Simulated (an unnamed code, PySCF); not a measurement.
# What PBE and CCSD(T) cost for C2CuO2

C2CuO2 has 5 atoms, and is taken here with a charge of +1 and with spin multiplicity 1. A run at the CCSD(T)/def2-SVPD level (120 basis functions) needed 16 s in the unnamed code, on 4 threads of an Arm Neoverse V1.

Neighbour distances: Cu–C 1.93 Å, C–O 1.12 Å. Single points, run with the unnamed code. Settings: no search from other starts. Each run used 4 threads of an Arm Neoverse V1.

| Method | Basis | Energy (hartree) | Correlation energy (hartree) | HOMO–LUMO gap (eV) | Wall time | Notes |
| --- | --- | --- | --- | --- | --- | --- |
| PBE-D4 | def2-TZVP (169 functions) | −1866.56272 | – | 3.99 | 1.4 s | started from an earlier run; also forces |
| revPBE-D4 | def2-TZVP (169 functions) | −1866.89817 | – | 3.99 | 1.1 s | started from an earlier run |
| r²SCAN-D4 | def2-TZVP (169 functions) | −1866.91588 | – | 4.30 | 2.6 s | started from an earlier run |
| HF | STO-3G (38 functions) | −1842.44235 | – | 6.08 | 0.40 s |  |
| B3LYP-D4 | def2-TZVP (169 functions) | −1867.09651 | – | 6.25 | 1.6 s | started from an earlier run |
| HSE06-D4 | def2-TZVP (169 functions) | −1866.53160 | – | 5.95 | 1.8 s | started from an earlier run |
| PBE0-D4 | def2-TZVP (169 functions) | −1866.54475 | – | 6.75 | 1.7 s | started from an earlier run |
| B2PLYP | def2-TZVP (169 functions) | −1866.60401 | – | – | 3.2 s | 13 frozen orbitals; started from an earlier run |
| MP2 | def2-TZVP (169 functions) | −1865.45731 | −1.15584 | – | 1.4 s | 13 frozen orbitals; started from an earlier run |
| RPA@PBE | def2-TZVP (169 functions) | −1865.81942 | −1.61172 | – | 2.8 s | 13 frozen orbitals; started from an earlier run |
| CCSD(T) | def2-SVPD (120 functions) | −1864.83182 | −1.02054 | – | 16 s | 9 frozen orbitals |

No ratio to PBE-D4/def2-TZVP is drawn for the higher levels, since the runs differ in settings.

Another geometry was used too. Neighbour distances: Cu–C 1.93 Å, C–O 1.11 Å. Single points with forces, run with PySCF 2.14.0. Hardware for each run: 1 thread of an AMD EPYC (Zen 3).

| Method | Basis | Energy (hartree) | Correlation energy (hartree) | HOMO–LUMO gap (eV) | Notes |
| --- | --- | --- | --- | --- | --- |
| PBE | 6-31G** (90 functions) | −1866.14360 | – | 2.89 |  |
| r²SCAN | cc-pVDZ (99 functions) | −1866.88008 | – | 4.31 |  |
| HF | def2-SVP (87 functions) | −1863.79834 | – | 15.63 |  |
| PBE0 | def2-SVP (87 functions) | −1866.03659 | – | 6.80 |  |
| MP2 | def2-SVP (87 functions) | −1864.78389 | −0.98555 | – | 9 frozen orbitals |

The CCSD(T)/def2-SVPD run was launched with `dft run in.yaml --threads 4 --pin off --events-out ev --progress --plain --max-ram 3916MiB`.

Times are wall-clock times, each measured once on a host shared with other jobs, which makes it rough. The times of the unnamed code are those of a development build of December 2026. Results belong to these settings; their convergence is not shown here.
